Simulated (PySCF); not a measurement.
# C3H10N2Si at 2 levels of theory: results, times and hardware

C3H10N2Si (SMILES N[SiH](N)C1CC1) has 16 atoms, and is taken here as neutral and with spin multiplicity 1. A TDDFT calculation at the PBE0/def2-SVPD level (204 basis functions) took 29 s in PySCF, on 1 thread of an Intel Xeon Platinum 8488C (Sapphire Rapids). Every run below took under five minutes.

Neighbour distances include: Si–N 1.73 Å, Si–C 1.89 Å, C–C 1.49 to 1.50 Å, Si–H 1.47 Å. TDDFT calculations with polarisability, computed with PySCF 2.14.0 (with in-house routines). Settings: density fitting. Each run used 1 thread of an Intel Xeon Platinum 8488C (Sapphire Rapids).

| Method | Basis | Lowest singlet excitation (eV) | HOMO–LUMO gap (eV) | Wall time | Notes |
| --- | --- | --- | --- | --- | --- |
| BLYP | def2-TZVP (252 functions) | 5.69 | 5.65 | 59 s | 3 singlets and 2 triplets |
| PBE0 | def2-SVPD (204 functions) | 6.55 | 7.70 | 29 s | 6 singlets and 2 triplets; also fields on a grid |

No cost ratio is given, since the runs differ in settings.

Times are wall-clock times, each measured once on a shared host, where other jobs can slow it. The results hold for the settings shown, and need not be converged.
